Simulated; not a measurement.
# How long does CCSD(T) take for C3H9FHfO3?

C3H9FHfO3 has 17 atoms, and is taken here as neutral and with spin multiplicity 1. A run at the CCSD(T)/def2-TZVPP level finished in 20 s, on one NVIDIA H100 GPU and 2 threads of an AMD EPYC 7R13 (Zen 3). Every run below took under a minute.

Neighbour distances: Hf–F 1.93 Å, Hf–O 1.93 Å, C–O 1.38 Å, C–H 1.10 Å. Single points, run with an electronic-structure code. Settings: def2-TZVPP; core potential.

| Method | Energy (hartree) | Dipole (D) | Wall time | Hardware | Notes |
| --- | --- | --- | --- | --- | --- |
| LDA | −490.24001 | 2.67 | 7.2 s | 8 threads, Intel Xeon at 2.5 GHz (Skylake/Cascade Lake) | also forces |
| PBE-D4 | −493.25681 | 2.51 | 8.8 s | 8 threads, Intel Xeon at 2.5 GHz (Skylake/Cascade Lake) | also forces |
| B97M-V | −493.62849 | 2.45 | 29 s | 8 threads, Intel Xeon at 2.5 GHz (Skylake/Cascade Lake) | also forces |
| r²SCAN-D4 | −493.52757 | 2.55 | 14 s | 8 threads, Intel Xeon at 2.5 GHz (Skylake/Cascade Lake) | also forces |
| B3LYP-D4 | −493.77466 | 2.60 | 17 s | 8 threads, Intel Xeon at 2.5 GHz (Skylake/Cascade Lake) | also forces |
| PBE0-D4 | −493.23456 | 2.59 | 18 s | 8 threads, Intel Xeon at 2.5 GHz (Skylake/Cascade Lake) | also forces |
| ωB97M-V | −493.48698 | 2.56 | 38 s | 8 threads, Intel Xeon at 2.5 GHz (Skylake/Cascade Lake) | also forces |
| B2PLYP | −493.31897 | – | 27 s | 8 threads, Intel Xeon at 2.5 GHz (Skylake/Cascade Lake) |  |
| MP2 | −492.62042 | – | 18 s | 8 threads, Intel Xeon at 2.5 GHz (Skylake/Cascade Lake) |  |
| CCSD(T) | −492.72146 | – | 20 s | 1 × NVIDIA H100 + 2 threads, AMD EPYC 7R13 (Zen 3) |  |

On like hardware and at like settings, r²SCAN-D4 took about 1.6 times as long as PBE-D4, and ωB97M-V about 4.3 times. No ratio to PBE-D4 is drawn for B2PLYP, MP2 or CCSD(T), since the runs differ in hardware or settings.

The MP2 run was launched with `dft run input.yaml --threads 8 --pin off --max-ram 18432MiB --backend cpu --events-out ev --progress --plain --runs-dir out`.

Times are wall-clock times, each measured once on a host shared with other jobs, which makes it rough. Other jobs may have used the GPU too. The program was a development build of December 2026, and later builds may differ in speed. Unless noted, its times include a search for a lower state from other starts. The results hold for the settings shown, and need not be converged.
